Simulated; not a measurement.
How long does HSE06 take for CaSn7O15?

The system is a supercell of composition CaSn7O15 with a charge of −1 per cell. A run at the HSE06 level (23 atoms, 1×1×1 shifted k mesh) needed 26 s, on 8 threads of an Intel Xeon Platinum 8488C (Sapphire Rapids), building on an earlier run.

Cell: 23 atoms, edges of 6.827, 6.827 and 6.476 Å, angles of 90°, 13.12 Å³ per atom. Single points with forces, computed with an electronic-structure code. Settings: a 1×1×1 shifted k mesh; spin-polarised; total moment held. Each run used 8 threads of an Intel Xeon Platinum 8488C (Sapphire Rapids).

Method  Basis                         Gap (eV)  Largest force (eV/Å)  Net moment (μB)  Wall time  Notes
PBE     PAW (an earlier set), 550 eV  0.59      0.049                 1.00             3.5 s
r²SCAN  PAW (an earlier set), 500 eV  0.98      0.333                 1.00             5.2 s
HSE06   PAW (an earlier set), 420 eV  1.63      0.532                 1.00             26 s       started from an earlier run; also populations, field gradients and analysis of states

No ratio to PBE is drawn for r²SCAN or HSE06, since the runs differ in settings. At one k point in this cell, the results of HSE06 may be off.

The HSE06 run was launched with:
    dft run input.yaml --threads 8 --pin off --max-ram 18841MiB --backend cpu --events-out ev --progress --plain --runs-dir out

Times are wall-clock times, each measured once on a host shared with other jobs, which makes it rough. The program was a development build of December 2026, and later builds may differ in speed. With spin, its times can include a search for a lower state. Gaps lie between the cell's highest filled and lowest empty level on the k mesh. The 1×1×1 mesh is coarse, and a denser one would cost more. The results hold for the settings shown, and need not be converged.
